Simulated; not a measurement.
# How long does r²SCAN take for Zr3GaC?

The system is a crystal of composition Zr3GaC. A run at the r²SCAN level (5 atoms, 8×8×8 k mesh) finished in 48 s, on 1 thread of an Intel Xeon 6975P-C (Granite Rapids). Every run below took under a minute.

Cell: 5 atoms, space group Pm-3m, edges of 4.506 Å, angles of 90°, 18.29 Å³ per atom. Single points with forces, stress, bands on a path, DOS, Bader charges and populations, computed with an electronic-structure code. Settings: an 8×8×8 k mesh; no spin polarisation. Each run used 1 thread of an Intel Xeon 6975P-C (Granite Rapids).

| Method | Basis | Gap (eV) | Pressure (GPa) | Wall time | Notes |
| --- | --- | --- | --- | --- | --- |
| PBE | PAW, 420 eV | none | 0.0 | 37 s |  |
| r²SCAN | PAW, 500 eV | none | −0.7 | 48 s | also fields on a grid |

No ratio is drawn from the two times, since the runs differ in settings.

The r²SCAN run was launched with `dft run input.yaml --threads 1 --pin off --max-ram 2560MiB --backend cpu --events-out ev --progress --plain --runs-dir out`.

Each time is the wall time of a single run on a shared host, where other jobs can slow it. The program was a development build of December 2026, and later builds may differ in speed. The results hold for the settings shown, and need not be converged.
